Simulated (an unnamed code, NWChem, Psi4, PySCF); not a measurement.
# CH4Se: results and run times by method

CH4Se has 6 atoms, and is taken here with a charge of −1 and with spin multiplicity 2. A run at the CCSD(T)/def2-SVPD level (93 basis functions) finished in 1.8 min in the unnamed code, on 1 thread of an Arm Neoverse V1.

Neighbour distances: C–Se 1.95 Å, Se–H 1.47 Å, C–H 1.09 Å. Single points, computed with the unnamed code. Settings: def2-SVPD (93 functions); unrestricted. Each one ran with 1 thread of an Arm Neoverse V1.

| Method | Energy (hartree) | Correlation energy (hartree) | Wall time | Notes |
| --- | --- | --- | --- | --- |
| PBE | −2441.27787 | – | 14 s |  |
| revPBE | −2441.48986 | – | 16 s |  |
| r²SCAN | −2441.66149 | – | 41 s |  |
| HF | −2439.64165 | – | 21 s |  |
| B3LYP | −2441.73804 | – | 28 s |  |
| HSE06 | −2441.36122 | – | 33 s |  |
| PBE0 | −2441.36004 | – | 34 s |  |
| PBE-QIDH | −2441.01029 | – | 41 s | 10 frozen orbitals |
| MP2 | −2440.06088 | −0.41923 | 18 s | 10 frozen orbitals |
| RPA@PBE | −2440.28683 | −0.66937 | 29 s | 10 frozen orbitals |
| CCSD(T) | −2440.09929 | −0.45764 | 1.8 min | 10 frozen orbitals |

No ratio to PBE is drawn for the higher levels, because of different settings or searches for a lower state. The highest filled level lies above zero in at least one run, where the extra charge is then held only by the finite basis. MP2 gives 92 % of the correlation energy of CCSD(T). The T1 diagnostic reaches 0.045, so coupled cluster is less dependable here than usual.

The geometry is the same as above. Single points, computed with Psi4 1.11. Settings: def2-SVPD (93 functions); unrestricted.

| Method | Energy (hartree) | Correlation energy (hartree) | Hardware | Notes |
| --- | --- | --- | --- | --- |
| PBE | −2441.27786 | – | 1 thread, Intel Xeon Platinum 8259CL (Cascade Lake) | also forces |
| r²SCAN | −2441.66119 | – | 1 thread, Intel Xeon 6975P-C (Granite Rapids) | also forces |
| HF | −2439.64165 | – | 1 thread, Intel Xeon Platinum 8259CL (Cascade Lake) |  |
| HSE06 | −2441.34971 | – | 1 thread, Intel Xeon Platinum 8375C (Ice Lake) | also forces |
| DSD-PBEP86 | −2440.74494 | – | 1 thread, Intel Xeon Platinum 8259CL (Cascade Lake) | 10 frozen orbitals; density fitting for correlation |
| MP2 | −2440.06088 | −0.41923 | 1 thread, Intel Xeon Platinum 8259CL (Cascade Lake) | 10 frozen orbitals |
| MP3 | −2440.07695 | −0.43530 | 1 thread, Intel Xeon Platinum 8259CL (Cascade Lake) | 10 frozen orbitals |
| CCSD | −2440.08500 | −0.44335 | 1 thread, Intel Xeon Platinum 8259CL (Cascade Lake) | 10 frozen orbitals |

The highest filled level lies above zero in at least one run, where the extra charge is then held only by the finite basis. MP2 gives 95 % of the correlation energy of CCSD. The T1 diagnostic reaches 0.064, so coupled cluster is less dependable here than usual.

The geometry is the same as above. Single points, computed with PySCF 2.14.0. Settings: def2-SVPD (93 functions); unrestricted. Each one ran with 1 thread of an Arm Neoverse V2.

| Method | Energy (hartree) | Correlation energy (hartree) | Notes |
| --- | --- | --- | --- |
| PBE | −2441.27787 | – |  |
| r²SCAN | −2441.66149 | – |  |
| B3LYP | −2441.73804 | – |  |
| B2PLYP | −2441.25119 | – | 10 frozen orbitals |
| CCSD(T) | −2440.09929 | −0.45764 | 10 frozen orbitals |

The highest filled level lies above zero in at least one run, where the extra charge is then held only by the finite basis. The T1 diagnostic reaches 0.045, so coupled cluster is less dependable here than usual.

The geometry is the same as above. Single points, computed with NWChem 7.3.0. Settings: def2-SVPD (93 functions); unrestricted.

| Method | Energy (hartree) | Correlation energy (hartree) | Hardware | Notes |
| --- | --- | --- | --- | --- |
| PBE | −2441.27786 | – | 1 thread, Intel Xeon Platinum 8559C (Emerald Rapids) |  |
| r²SCAN | −2441.66149 | – | 1 thread, Intel Xeon Platinum 8559C (Emerald Rapids) |  |
| HF | −2439.64165 | – | 1 thread, Intel Xeon Platinum 8488C (Sapphire Rapids) |  |
| CAM-B3LYP | −2441.78719 | – | 1 thread, Intel Xeon 6975P-C (Granite Rapids) |  |
| B2PLYP | −2441.25119 | – | 1 thread, Intel Xeon 6975P-C (Granite Rapids) | 10 frozen orbitals |
| MP2 | −2440.06088 | −0.41923 | 1 thread, Intel Xeon Platinum 8488C (Sapphire Rapids) | 10 frozen orbitals |

The highest filled level lies above zero in at least one run, where the extra charge is then held only by the finite basis.

The CCSD(T) (unnamed code) run was launched with `dft run molecule.yaml --threads 1 --pin off --max-ram 3480MiB --events-out events.jsonl --progress --plain --runs-dir runs`.

Times are wall-clock times, each measured once on a shared host, where other jobs can slow it. The unnamed code was a development build of December 2026, and later builds may differ in speed. Unless noted, its times include a search for a lower state from other starts. Results belong to these settings; their convergence is not shown here.
